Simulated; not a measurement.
# Timings for C5H7FN2S: r²SCAN, CCSD(T) and more

C5H7FN2S (SMILES CSc1ncn(C)c1F) has 16 atoms, and is taken here as neutral and with spin multiplicity 1. A run at the CCSD(T)/def2-SVP level (165 basis functions) finished in 90 s, on 4 threads of an Arm Neoverse V1.

Neighbour distances include: C–S 1.77 to 1.82 Å, C–F 1.33 Å, C–N 1.32 to 1.45 Å, C–C 1.39 Å. Single points, computed with an electronic-structure code. Each run used 4 threads of an Arm Neoverse V1.
- MP2 (def2-TZVPP, 388 functions; 13 frozen orbitals): 17 s; energy −801.05474 hartree, correlation energy −1.64390 hartree
- CCSD(T) (def2-SVP, 165 functions; 13 frozen orbitals): 90 s; energy −800.23128 hartree, correlation energy −1.42044 hartree

No cost ratio is given, since the runs differ in settings.

Another geometry was used too. Neighbour distances include: C–S 1.75 to 1.81 Å, C–F 1.34 Å, C–N 1.31 to 1.44 Å, C–C 1.37 Å. Single point, run with an electronic-structure code. Settings: def2-SVP (165 functions); no search from other starts. r²SCAN-D4 took 2.9 s on 4 threads of an Arm Neoverse V1. Result: energy −801.59744 hartree.

The CCSD(T)/def2-SVP run was launched with `dft run input.yaml --threads 4 --pin off --max-ram 7830MiB --events-out events.jsonl --progress --plain --runs-dir runs`.

Each time is the wall time of a single run on a shared host, where other jobs can slow it. The program was a development build of December 2026, and later builds may differ in speed. Unless noted, its times include a search for a lower state from other starts. The results hold for the settings shown, and need not be converged.
